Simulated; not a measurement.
# The cost of calculations on ZnSiNH5

ZnSiNH5 has 8 atoms, and is taken here as neutral and with spin multiplicity 1. A run at the r²SCAN-D4/def2-SVP level (88 basis functions) needed 3.3 s, on 2 threads of an AMD EPYC (Zen 3). Every run below took under ten seconds.

Neighbour distances: Zn–Si 2.49 Å, Si–N 1.59 Å, Zn–H 1.52 Å, N–H 1.00 Å. No bond of normal length joins ZnSiNH3, H and H, which come within 0.80 Å. Single points, run with an electronic-structure code. Hardware for each run: 2 threads of an AMD EPYC (Zen 3).

| Method | Basis | Energy (hartree) | Wall time | Notes |
| --- | --- | --- | --- | --- |
| r²SCAN-D4 | def2-SVP (88 functions) | −2126.06812 | 3.3 s | no search from other starts |
| HF | STO-3G (37 functions) | −2099.29260 | 6.9 s |  |

No cost ratio is given, since the runs differ in settings.

The r²SCAN-D4/def2-SVP run was launched with `dft run input.yaml --threads 2 --pin off --max-ram 4350MiB --events-out events.jsonl --progress --plain --runs-dir runs`.

Each time is the wall time of a single run on a shared host, where other jobs can slow it. The program was a development build of December 2026, and later builds may differ in speed. Unless noted, its times include a search for a lower state from other starts. The results hold for the settings shown, and need not be converged.
